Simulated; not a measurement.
# What PBE and r²SCAN0 cost for C12H12W

C12H12W has 25 atoms, and is taken here with a charge of −1 and with spin multiplicity 2. A run at the r²SCAN0-D4/def2-TZVP level (484 basis functions) finished in 11 s, on one NVIDIA H100 GPU and 2 threads of an AMD EPYC 7R13 (Zen 3), building on an earlier run.

Neighbour distances: W–C 2.15 to 2.37 Å, C–C 1.31 to 1.45 Å, C–H 1.09 to 1.10 Å. Single points, run with an electronic-structure code. Settings: def2-TZVP (484 functions); unrestricted; no search from other starts; density fitting; core potential; started from an earlier run. Hardware for each run: one NVIDIA H100 GPU and 2 threads of an AMD EPYC 7R13 (Zen 3).
- PBE-D4: 5.0 s; energy −531.16432 hartree
- r²SCAN-D4: 6.0 s; energy −531.46256 hartree
- r²SCAN0-D4: 11 s; energy −531.34479 hartree
- r²SCANh-D4: 7.0 s; energy −531.41414 hartree
- ωB97X-V: 12 s; energy −531.50278 hartree

No ratio to PBE-D4 is drawn for the higher levels, because of a start from an earlier run. The highest filled level lies above zero in at least one run, where the extra charge is then held only by the finite basis.

The r²SCAN0-D4 run was launched with `dft run in.yaml --threads 2 --pin off --events-out ev --progress --plain --max-ram 31744MiB --backend cuda --devices 0, --max-vram 18GiB`.

Each time is the wall time of a single run on a shared host, where other jobs can slow it. Other jobs may have used the GPU too. The program was a development build of December 2026, and later builds may differ in speed. Results belong to these settings; their convergence is not shown here.
